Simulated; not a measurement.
# How long does CCSD(T) take for Mg2H2O3?

Mg2H2O3 has 7 atoms, and is taken here as neutral and with spin multiplicity 1. A run at the CCSD(T)/def2-TZVPP level (185 basis functions) took 53 s, on 4 threads of an AMD EPYC 9B14, building on an earlier run.

Neighbour distances: Mg–O 1.76 to 1.94 Å, O–O 1.60 Å, Mg–H 1.69 Å, O–H 0.95 Å. Single points, run with an electronic-structure code. Settings: no search from other starts; started from an earlier run. Each one ran with 4 threads of an AMD EPYC 9B14.

| Method | Basis | Energy (hartree) | Correlation energy (hartree) | HOMO–LUMO gap (eV) | Dipole (D) | Wall time | Notes |
| --- | --- | --- | --- | --- | --- | --- | --- |
| PBE-D4 | def2-TZVP (169 functions) | −626.71012 | – | 3.12 | 0.63 | 1.0 s | also forces |
| r²SCAN-D4 | def2-TZVP (169 functions) | −627.03239 | – | 3.82 | – | 1.6 s |  |
| B3LYP-D4 | def2-TZVP (169 functions) | −627.24077 | – | 5.68 | – | 1.1 s |  |
| PBE0-D4 | def2-TZVP (169 functions) | −626.73189 | – | 6.32 | – | 1.1 s |  |
| ωB97X-V | def2-TZVP (169 functions) | −627.03832 | – | 10.79 | – | 3.1 s |  |
| CCSD(T) | def2-TZVPP (185 functions) | −626.29812 | −1.18563 | – | – | 53 s | 5 frozen orbitals |

No ratio to PBE-D4/def2-TZVP is drawn for the higher levels, since the runs differ in settings.

The CCSD(T)/def2-TZVPP run was launched with `dft run in.yaml --threads 4 --pin off --events-out ev --progress --plain --max-ram 3916MiB`.

Each time is the wall time of a single run on a shared host, where other jobs can slow it. The program was a development build of December 2026, and later builds may differ in speed. Results belong to these settings; their convergence is not shown here.
